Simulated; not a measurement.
# What r²SCAN and PBE0 cost for C2H4FSi

C2H4FSi (SMILES CC=[Si-]F) has 8 atoms, and is taken here with a charge of −1 and with spin multiplicity 3, which need not be its ground state. A run at the PBE0/def2-TZVPD level (193 basis functions) finished in 53 s, on 2 threads of an AMD EPYC (Zen 3). Every run below took under a minute.

Neighbour distances: Si–F 1.78 Å, Si–C 1.78 Å, C–C 1.52 Å, C–H 1.11 to 1.12 Å. Single point, run with an electronic-structure code. Settings: def2-TZVPD (193 functions); unrestricted. PBE0 took 53 s on 2 threads of an AMD EPYC (Zen 3). Result: energy −467.66571 hartree.

Another geometry was used too. Neighbour distances: Si–F 1.80 Å, Si–C 1.77 Å, C–C 1.50 Å, C–H 1.09 to 1.11 Å. Single point, run with an electronic-structure code. Settings: def2-SVPD (119 functions); unrestricted; no search from other starts. r²SCAN-D4 took 13 s on 2 threads of an AMD EPYC (Zen 3). Result: energy −467.56137 hartree.

The PBE0/def2-TZVPD run was launched with `dft run input.yaml --threads 2 --pin off --max-ram 4350MiB --events-out events.jsonl --progress --plain --runs-dir runs`.

Times are wall-clock times, each measured once on a host shared with other jobs, which makes it rough. The program was a development build of December 2026, and later builds may differ in speed. Unless noted, its times include a search for a lower state from other starts. The results hold for the settings shown, and need not be converged.
